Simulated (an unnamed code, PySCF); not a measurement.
# How long does PBE0 take for C3H8GeS?

C3H8GeS (SMILES [CH3][GeH2][C](C)=S) has 13 atoms, and is taken here as neutral and with spin multiplicity 1. A TDDFT calculation at the PBE0/def2-SVPD level (189 basis functions) needed 26 s in PySCF, on 1 thread of an Arm Neoverse V1.

Neighbour distances include: Ge–C 1.97 to 1.98 Å, C–S 1.62 Å, C–C 1.48 Å, Ge–H 1.50 to 1.51 Å. Single points, run with the unnamed code. Each one ran with 4 threads of an Intel Xeon Platinum 8375C (Ice Lake).

| Method | Basis | Energy (hartree) | Notes |
| --- | --- | --- | --- |
| r²SCAN-D4 | def2-SVP (132 functions) | −2593.72635 | no search from other starts |
| HF | STO-3G (50 functions) | −2561.78884 |  |

Another geometry was used too. Neighbour distances include: Ge–C 1.96 to 1.98 Å, C–S 1.62 Å, C–C 1.48 Å, Ge–H 1.51 Å. TDDFT calculation with polarisability, run with PySCF 2.14.0 (with in-house routines). Settings: def2-SVPD (189 functions); density fitting. PBE0 (6 singlets and 2 triplets) took 26 s on 1 thread of an Arm Neoverse V1. Result: lowest singlet excitation 2.21 eV, HOMO–LUMO gap 3.95 eV.

The r²SCAN-D4/def2-SVP run was launched with `dft run input.yaml --threads 4 --pin off --max-ram 7830MiB --events-out events.jsonl --progress --plain --runs-dir runs`.

Times are wall-clock times, each measured once on a shared host, where other jobs can slow it. The results hold for the settings shown, and need not be converged.
